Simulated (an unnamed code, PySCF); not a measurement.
How long does B3LYP take for C3H3BF2?

C3H3BF2 (SMILES FBC1=C(F)C1) has 9 atoms, and is taken here as neutral and with spin multiplicity 1. An NMR calculation at the B3LYP/pcSseg-2 level (258 basis functions) finished in 24 s in PySCF, on 1 thread of an Arm Neoverse V2.

Neighbour distances include: C–F 1.30 Å, B–F 1.32 Å, C–C 1.30 to 1.57 Å, B–C 1.53 Å. NMR calculations, run with PySCF 2.14.0 (with in-house routines). Settings: pcSseg-2 (258 functions); density fitting.

Method  Mean C shielding (ppm)  Mean H shielding (ppm)  HOMO–LUMO gap (eV)  Wall time  Hardware
BLYP    77.2                    28.06                   3.87                33 s       1 thread, Arm Neoverse V2
PBE     82.1                    27.85                   3.86                37 s       1 thread, Arm Neoverse V2
B3LYP   81.8                    28.14                   5.50                24 s       1 thread, Arm Neoverse V2
PBE0    87.5                    28.00                   5.92                19 s       1 thread, Intel Xeon 6975P-C (Granite Rapids)

With matching settings and hardware, B3LYP took about 0.63 times as long as PBE. A ratio under one can come from fewer iterations or a quieter host. No ratio to PBE is drawn for PBE0, since the runs differ in hardware.

Another geometry was used too. Neighbour distances include: C–F 1.31 Å, B–F 1.32 Å, C–C 1.31 to 1.55 Å, B–C 1.52 Å. Single point, run with the unnamed code. Settings: def2-SVP (99 functions); no search from other starts; r²SCAN-D4. Result: energy −340.18268 hartree.

The r²SCAN-D4/def2-SVP run was launched with:
    dft run input.yaml --threads 2 --pin off --max-ram 4350MiB --events-out events.jsonl --progress --plain --runs-dir runs

Each time is the wall time of a single run on a shared host, where other jobs can slow it. Results belong to these settings; their convergence is not shown here.
